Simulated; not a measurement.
# B32As31Te at 2 levels of theory: results, times and hardware

The system is a supercell of composition B32As31Te. A run at the HSE06 level (64 atoms, 1×1×1 shifted k mesh) finished in 32 s, on one NVIDIA GB200 GPU and 8 threads of an Arm Neoverse V2. Every run below took under a minute.

Cell: 64 atoms, edges of 9.536 Å, angles of 90°, 13.55 Å³ per atom. Single point with forces, populations and analysis of states, run with an electronic-structure code. Settings: plane waves to 420 eV with PAW; a 1×1×1 shifted k mesh; spin-polarised; symmetry off. HSE06 took 32 s on one NVIDIA GB200 GPU and 8 threads of an Arm Neoverse V2. Result: largest force 0.066 eV/Å.

At one k point in this cell, the results of HSE06 may be off.

Starting cell: 64 atoms, edges of 9.536 Å, angles of 90°, 13.55 Å³ per atom. Its atoms' positions may differ from those above. Relaxation of the atoms, run with an electronic-structure code. Further output: populations. Settings: plane waves to 420 eV with PAW; a 1×1×1 shifted k mesh; spin-polarised; symmetry off. PBEsol took 6.6 s on one NVIDIA GB200 GPU and 8 threads of an Arm Neoverse V2. Result: gap 0.10 eV, net moment 0.99 μB.

The HSE06 run was launched with `dft run in.yaml --threads 8 --pin off --max-ram 118750MiB --runs-dir r --events-out ev --progress --plain --backend cuda --devices 0, --max-vram 170GiB`.

Times are wall-clock times, each measured once on a shared host, where other jobs can slow it. Other jobs may have used the GPU too. The times of the program are those of a development build of December 2026. With spin, its times can include a search for a lower state. Gaps lie between the cell's highest filled and lowest empty level on the k mesh. Results belong to these settings; their convergence is not shown here.
